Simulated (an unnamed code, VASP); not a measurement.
# The cost of calculations on MgAl15N16H

The system is a supercell of composition MgAl15N16H with a charge of −1 per cell. A run at the HSE06 level (33 atoms, 1×1×1 shifted k mesh) needed 32 s in the unnamed code, on 8 threads of an Arm Neoverse V2, building on an earlier run.

Cell: 33 atoms, edges of 6.260, 6.260 and 10.035 Å, angles of 90°, 90° and 120°, 10.32 Å³ per atom. Single points with forces, computed with the unnamed code. Settings: a 1×1×1 shifted k mesh; spin-polarised; total moment held. Hardware for each run: 8 threads of an Arm Neoverse V2.

| Method | Basis | Gap (eV) | Largest force (eV/Å) | Net moment (μB) | Wall time | Notes |
| --- | --- | --- | --- | --- | --- | --- |
| LDA | PAW (an earlier set), 420 eV | 0.96 | 0.112 | 1.00 | 3.3 s |  |
| PBE | PAW (an earlier set), 550 eV | 1.20 | 0.017 | 1.00 | 4.7 s |  |
| r²SCAN | PAW (an earlier set), 500 eV | 1.89 | 0.107 | 1.00 | 7.4 s |  |
| HSE06 | PAW (an earlier set), 420 eV | 2.65 | 0.156 | 1.00 | 32 s | started from an earlier run; also populations, field gradients and analysis of states |

No ratio to PBE is drawn for r²SCAN or HSE06, since the runs differ in settings. From LDA to HSE06 the gap goes from 0.96 to 2.65 eV.

The cell is the same as above. Single points with forces, stress and populations, computed with VASP 6.6.1. Settings: a 1×1×1 shifted k mesh; spin-polarised; symmetry off; total moment held.

| Method | Basis | Largest force (eV/Å) | Net moment (μB) | Hardware | Notes |
| --- | --- | --- | --- | --- | --- |
| LDA | PAW (Al, H, Mg, N), 520 eV | 0.100 | 1.00 | 1 MPI rank, AMD EPYC (Zen 5) |  |
| r²SCAN | PAW (Al, H, Mg, N), 580 eV | 0.109 | 1.00 | 1 MPI rank, AMD EPYC (Zen 5) |  |
| HSE06 | PAW (Al, H, Mg, N), 520 eV | 0.160 | 1.00 | 1 MPI rank, Intel Xeon Platinum 8488C (Sapphire Rapids) | PRECFOCK = Fast; also field gradients |

The HSE06 (unnamed code) run was launched with `dft run input.yaml --threads 8 --pin off --max-ram 19783MiB --backend cpu --events-out ev --progress --plain --runs-dir out`.

Each time is the wall time of a single run on a shared host, where other jobs can slow it. The unnamed code was a development build of December 2026, and later builds may differ in speed. With spin, its times can include a search for a lower state. Gaps lie between the cell's highest filled and lowest empty level on the k mesh. The 1×1×1 mesh is coarse, and a denser one would cost more. The results hold for the settings shown, and need not be converged.
